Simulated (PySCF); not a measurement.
# CHClFNOSi at 2 levels of theory: results, times and hardware

The system is CHClFNOSi in a periodic box. A run at the G₀W₀@PBE0 level (7 atoms, 1×1×1 k mesh) took 53 s in PySCF, on 2 threads of an Arm Neoverse V1, building on an earlier run. Every run below took under a minute.

Cell: 7 atoms, edges of 12.000, 14.000 and 13.000 Å, angles of 90°. Single points, computed with PySCF 2.14.0. Settings: Gaussian basis cc-pvdz (all-electron); a 1×1×1 k mesh; no spin polarisation; integrals read from an earlier run. Each run used 2 threads of an Arm Neoverse V1.
- RPA@PBE (14 frozen bands; time includes a second solve with a finite-size correction): 53 s; correlation energy −5.019 eV/atom
- G₀W₀@PBE0 (14 frozen bands): 53 s; gap 13.65 eV

No ratio is drawn from the two times, because of a start from an earlier run. The 13.65 eV of G₀W₀@PBE0 is a quasiparticle gap; its starting point has 9.20 eV.

The G₀W₀@PBE0 run was launched with `OMP_NUM_THREADS=2 python -u run.py > log`.

Each time is the wall time of a single run on a shared host, where other jobs can slow it. Gaps lie between the cell's highest filled and lowest empty level on the k mesh. The results hold for the settings shown, and need not be converged.
